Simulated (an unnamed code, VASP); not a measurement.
# LiGe at 2 levels of theory: results, times and hardware

The system is a crystal of composition LiGe. A relaxation of cell and atoms at the r²SCAN level (2 atoms, 12×12×12 k mesh) needed 32 s in the unnamed code, on 1 thread of an Arm Neoverse V1.

Starting cell: 2 atoms, space group Pm-3m, edges of 3.316 Å, angles of 90°, 18.22 Å³ per atom. Relaxation of cell and atoms, run with the unnamed code. Settings: plane waves to 500 eV with PAW; a 12×12×12 k mesh; no spin polarisation. r²SCAN took 32 s on 1 thread of an Arm Neoverse V1. Result: relaxed volume 15.43 Å³/atom, no gap.

Another cell: 2 atoms, space group Pm-3m, edges of 3.118 Å, angles of 90°, 15.16 Å³ per atom. Single point, run with VASP 6.6.1. Settings: plane waves to 750 eV with PAW (Ge_d, Li_sv); a 12×12×12 k mesh; no spin polarisation; PBEsol. Result: no gap, pressure 0.0 GPa.

A busy host probably lengthened the run of PBEsol.

The r²SCAN run was launched with `dft run input.yaml --threads 1 --pin off --max-ram 2560MiB --backend cpu --events-out ev --progress --plain --runs-dir out`.

Each time is the wall time of a single run on a host shared with other jobs, which makes it rough. The unnamed code was a development build of December 2026, and later builds may differ in speed. Results belong to these settings; their convergence is not shown here.
